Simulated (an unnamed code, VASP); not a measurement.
# What PBE and HSE06 cost for K3OF

The system is a crystal of composition K3OF. A run at the HSE06 level (5 atoms, 2×2×2 k mesh) finished in 9.1 s in the unnamed code, on 4 threads of an Arm Neoverse N1.

Cell: 5 atoms, space group Pm-3m, edges of 5.057 Å, angles of 90°, 25.86 Å³ per atom. Single points with forces and stress, run with the unnamed code. Settings: no spin polarisation.

| Method | Basis | k mesh | Gap (eV) | Pressure (GPa) | Wall time | Hardware | Notes |
| --- | --- | --- | --- | --- | --- | --- | --- |
| PBE | PAW, 420 eV | 6×6×6 | 0.89 | 0.9 | 2.7 s | 2 threads, Arm Neoverse V1 | also bands on a path |
| r²SCAN | PAW, 500 eV | 4×4×4 | 1.24 | 0.0 | 3.7 s | 4 threads, Arm Neoverse N1 |  |
| HSE06 | PAW, 420 eV | 2×2×2 | 2.10 | 0.5 | 9.1 s | 4 threads, Arm Neoverse N1 |  |

No ratio to PBE is drawn for r²SCAN or HSE06, since the runs differ in hardware and settings.

Starting cell: 5 atoms, space group Pm-3m, edges of 5.043 Å, angles of 90°, 25.65 Å³ per atom. Relaxation of cell and atoms, run with VASP 6.6.1. Settings: plane waves to 660 eV with PAW (F, K_sv, O); a 6×6×6 k mesh; no spin polarisation; r²SCAN+rVV10. Result: relaxed volume 25.45 Å³/atom, gap 1.14 eV.

r²SCAN+rVV10 includes a first relaxation with PBE.

The HSE06 run was launched with `dft run input.yaml --threads 4 --pin off --max-ram 4608MiB --backend cpu --events-out ev --progress --plain --runs-dir out`.

Each time is the wall time of a single run on a shared host, where other jobs can slow it. The times of the unnamed code are those of a development build of December 2026. Gaps are read on the k mesh, which can miss the band edges. Results belong to these settings; their convergence is not shown here.
